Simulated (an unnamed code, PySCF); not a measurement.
# How long does CCSD(T) take for C5H9O?

C5H9O (SMILES CCCCC#[O+]) has 15 atoms, and is taken here with a charge of +1 and with spin multiplicity 1. A run at the CCSD(T)/def2-SVP level (129 basis functions) needed 20 s in the unnamed code, on 2 threads of an Intel Xeon.

Neighbour distances: C–O 1.12 Å, C–C 1.37 to 1.58 Å, C–H 1.09 to 1.10 Å. NMR calculations with field gradients, run with PySCF 2.14.0 (with in-house routines). Settings: pcSseg-1 (147 functions); density fitting. Hardware for each run: 1 thread of an Intel Xeon at 2.7 GHz.

| Method | Mean C shielding (ppm) | Mean H shielding (ppm) | HOMO–LUMO gap (eV) | Notes |
| --- | --- | --- | --- | --- |
| revPBE | 132.8 | 29.14 | 3.98 | also a triplet excitation |
| PBE0 | 137.1 | 29.15 | 6.42 |  |

Another geometry was used too. Neighbour distances: C–O 1.12 Å, C–C 1.42 to 1.57 Å, C–H 1.10 to 1.11 Å. Single points, computed with the unnamed code. Each one ran with 2 threads of an Intel Xeon.

| Method | Basis | Energy (hartree) | Correlation energy (hartree) | Wall time | Notes |
| --- | --- | --- | --- | --- | --- |
| MP2 | def2-TZVPP (312 functions) | −270.33363 | −1.05322 | 15 s | 6 frozen orbitals |
| CCSD(T) | def2-SVP (129 functions) | −269.92459 | −0.95363 | 20 s | 6 frozen orbitals |

No cost ratio is given, since the runs differ in settings.

Another geometry was used too. Neighbour distances: C–O 1.12 Å, C–C 1.37 to 1.57 Å, C–H 1.09 to 1.10 Å. Single point, run with the unnamed code. Settings: def2-SVP (129 functions); no search from other starts. r²SCAN-D4 took 3.9 s on 2 threads of an Intel Xeon. Result: energy −270.51284 hartree.

The CCSD(T)/def2-SVP run was launched with `dft run input.yaml --threads 2 --pin off --max-ram 4350MiB --events-out events.jsonl --progress --plain --runs-dir runs`.

Each time is the wall time of a single run on a host shared with other jobs, which makes it rough. The times of the unnamed code are those of a development build of December 2026. Unless noted, its times include a search for a lower state from other starts. Results belong to these settings; their convergence is not shown here.
